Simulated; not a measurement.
# How long does PBE0-DH take for C2H4BClO?

C2H4BClO has 9 atoms, and is taken here with a charge of +1 and with spin multiplicity 2. A run at the PBE0-DH/def2-SVP level (94 basis functions) finished in 11 s, on 2 threads of an Arm Neoverse V2. Every run below took under five minutes.

Neighbour distances include: B–Cl 1.95 Å, C–O 1.29 to 1.48 Å, C–C 1.44 Å, B–C 1.55 Å. Single points, computed with an electronic-structure code. Settings: unrestricted. Hardware for each run: 2 threads of an Arm Neoverse V2.

| Method | Basis | Energy (hartree) | Wall time | Notes |
| --- | --- | --- | --- | --- |
| ωB97M-V | cc-pVTZ (210 functions) | −638.43062 | 61 s |  |
| PBE0-DH | def2-SVP (94 functions) | −637.75718 | 11 s | 9 frozen orbitals; no search from other starts; also forces |

No ratio is drawn from the two times, since the runs differ in settings.

The PBE0-DH/def2-SVP run was launched with `dft run in.yaml --threads 2 --pin off --events-out ev --progress --plain --max-ram 4352MiB`.

Each time is the wall time of a single run on a shared host, where other jobs can slow it. The program was a development build of December 2026, and later builds may differ in speed. Unless noted, its times include a search for a lower state from other starts. The results hold for the settings shown, and need not be converged.
